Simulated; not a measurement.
# The cost of calculations on C2H8GaSi

C2H8GaSi has 12 atoms, and is taken here as neutral and with spin multiplicity 2. A run at the r²SCAN-D4/def2-SVP level (118 basis functions) finished in 3.9 s, on 2 threads of an Intel Xeon Platinum 8488C (Sapphire Rapids).

Neighbour distances include: Ga–C 2.27 Å, Si–C 1.89 Å, C–C 1.52 Å, Si–H 1.47 Å. No bond of normal length joins C2H7GaSi and H, which come within 1.92 Å. Single points, computed with an electronic-structure code. Settings: unrestricted. Each run used 2 threads of an Intel Xeon Platinum 8488C (Sapphire Rapids).

| Method | Basis | Energy (hartree) | Wall time | Notes |
| --- | --- | --- | --- | --- |
| r²SCAN-D4 | def2-SVP (118 functions) | −2294.80947 | 3.9 s | no search from other starts |
| HF | STO-3G (45 functions) | −2265.98833 | 6.9 s |  |

No cost ratio is given, since the runs differ in settings. ⟨S²⟩ of the unrestricted determinant reaches 1.24, against 0.75 for a pure spin state.

The r²SCAN-D4/def2-SVP run was launched with `dft run input.yaml --threads 2 --pin off --max-ram 4350MiB --events-out events.jsonl --progress --plain --runs-dir runs`.

Times are wall-clock times, each measured once on a host shared with other jobs, which makes it rough. The program was a development build of December 2026, and later builds may differ in speed. Unless noted, its times include a search for a lower state from other starts. The results hold for the settings shown, and need not be converged.
